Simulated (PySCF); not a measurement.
# Timings for C7H10: HSE06, PBE0 and more

C7H10 (SMILES C=CCC1C=CC1) has 17 atoms, and is taken here as neutral and with spin multiplicity 1. An NMR calculation at the PBE0/pcSseg-1 level (169 basis functions) took 19 s in PySCF, on 1 thread of an Arm Neoverse V1. Every run below took under a minute.

Neighbour distances: C–C 1.32 to 1.55 Å, C–H 1.08 to 1.09 Å. NMR calculations, run with PySCF 2.14.0 (with in-house routines). Settings: density fitting. Hardware for each run: 1 thread of an Arm Neoverse V1.

| Method | Basis | Mean C shielding (ppm) | Mean H shielding (ppm) | HOMO–LUMO gap (eV) | Wall time | Notes |
| --- | --- | --- | --- | --- | --- | --- |
| HSE06 | 6-31G (83 functions) | 108.9 | 28.68 | 6.88 | 18 s | also field gradients |
| PBE0 | pcSseg-1 (169 functions) | 87.8 | 27.56 | 7.47 | 19 s | also field gradients |
| ωB97X | 3-21G (83 functions) | 125.9 | 29.09 | 12.41 | 7.7 s |  |

No ratio to HSE06/6-31G is drawn for PBE0/pcSseg-1 or ωB97X/3-21G, since the runs differ in settings.

Times are wall-clock times, each measured once on a shared host, where other jobs can slow it. Results belong to these settings; their convergence is not shown here.
